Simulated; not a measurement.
# CrIn2 at 2 levels of theory: results, times and hardware

The system is a crystal of composition CrIn2. A relaxation of cell and atoms at the r²SCAN level (3 atoms, 6×6×6 k mesh) took 3.1 min, on 1 thread of an Intel Xeon Platinum 8259CL (Cascade Lake). Every run below took under five minutes.

Starting cell: 3 atoms, space group P6/mmm, edges of 3.685, 3.685 and 3.777 Å, angles of 90°, 90° and 120°, 14.80 Å³ per atom. Relaxation of cell and atoms, computed with an electronic-structure code. Further output: populations. Settings: plane waves to 500 eV with PAW; a 6×6×6 k mesh; spin-polarised. r²SCAN took 3.1 min on 1 thread of an Intel Xeon Platinum 8259CL (Cascade Lake). Result: relaxed volume 22.11 Å³/atom, no gap, net moment 4.10 μB.

Starting cell: 3 atoms, space group P6/mmm, edges of 3.658, 3.658 and 3.605 Å, angles of 90°, 90° and 120°, 13.93 Å³ per atom. Relaxation of cell and atoms, computed with an electronic-structure code. Further output: populations. Settings: plane waves to 420 eV with PAW; a 6×6×6 k mesh; spin-polarised. PBEsol took 82 s on 1 thread of an Arm Neoverse V1. Result: relaxed volume 20.36 Å³/atom, no gap, net moment 3.50 μB.

The r²SCAN run was launched with `dft run input.yaml --threads 1 --pin off --max-ram 2560MiB --backend cpu --events-out ev --progress --plain --runs-dir out`.

Times are wall-clock times, each measured once on a host shared with other jobs, which makes it rough. The program was a development build of December 2026, and later builds may differ in speed. With spin, its times can include a search for a lower state. Some runs may not have reached the lowest state. The results hold for the settings shown, and need not be converged.
